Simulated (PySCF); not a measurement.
# Timings for C9H16O: revPBE and PBE0

C9H16O (SMILES C=CC(C)CC(C)C(C)=O) has 26 atoms, and is taken here as neutral and with spin multiplicity 1. An NMR calculation at the PBE0/6-31G* level (172 basis functions) finished in 34 s in PySCF, on 1 thread of an Arm Neoverse V1.

Neighbour distances: C–O 1.20 Å, C–C 1.32 to 1.54 Å, C–H 1.08 to 1.10 Å. NMR calculations, run with PySCF 2.14.0 (with in-house routines). Settings: 6-31G* (172 functions); density fitting. Each one ran with 1 thread of an Arm Neoverse V1.

| Method | Mean C shielding (ppm) | Mean H shielding (ppm) | HOMO–LUMO gap (eV) | Wall time |
| --- | --- | --- | --- | --- |
| revPBE | 121.2 | 30.13 | 4.06 | 58 s |
| PBE0 | 124.4 | 30.09 | 6.81 | 34 s |

With matching settings and hardware, PBE0 took about 0.59 times as long as revPBE. A ratio under one can come from fewer iterations or a quieter host.

Times are wall-clock times, each measured once on a host shared with other jobs, which makes it rough. The results hold for the settings shown, and need not be converged.
